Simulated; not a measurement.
# The cost of calculations on C3H6BNOSi

C3H6BNOSi (SMILES Bc1nc([SiH3])co1) has 13 atoms, and is taken here as neutral and with spin multiplicity 1. A run at the CCSD(T)/def2-SVP level (132 basis functions) needed 12 s, on 2 threads of an Intel Xeon 6975P-C (Granite Rapids).

Neighbour distances include: Si–C 1.88 Å, C–O 1.33 to 1.39 Å, C–N 1.32 to 1.38 Å, C–C 1.38 Å. Single points, run with an electronic-structure code. Hardware for each run: 2 threads of an Intel Xeon 6975P-C (Granite Rapids).
- MP2 (def2-TZVPP, 312 functions; 11 frozen orbitals): 11 s; energy −561.21962 hartree, correlation energy −1.12007 hartree
- CCSD(T) (def2-SVP, 132 functions; 11 frozen orbitals): 12 s; energy −560.68407 hartree, correlation energy −0.99692 hartree

No ratio is drawn from the two times, since the runs differ in settings.

Another geometry was used too. Neighbour distances include: Si–C 1.87 Å, C–O 1.33 to 1.37 Å, C–N 1.31 to 1.36 Å, C–C 1.37 Å. Single point, run with an electronic-structure code. Settings: def2-SVP (132 functions); no search from other starts. r²SCAN-D4 took 1.4 s on 2 threads of an Intel Xeon 6975P-C (Granite Rapids). Result: energy −561.72948 hartree, HOMO–LUMO gap 3.83 eV.

The CCSD(T)/def2-SVP run was launched with `dft run input.yaml --threads 2 --pin off --max-ram 5220MiB --events-out events.jsonl --progress --plain --runs-dir runs`.

Each time is the wall time of a single run on a shared host, where other jobs can slow it. The times of the program are those of a development build of December 2026. Unless noted, its times include a search for a lower state from other starts. The results hold for the settings shown, and need not be converged.
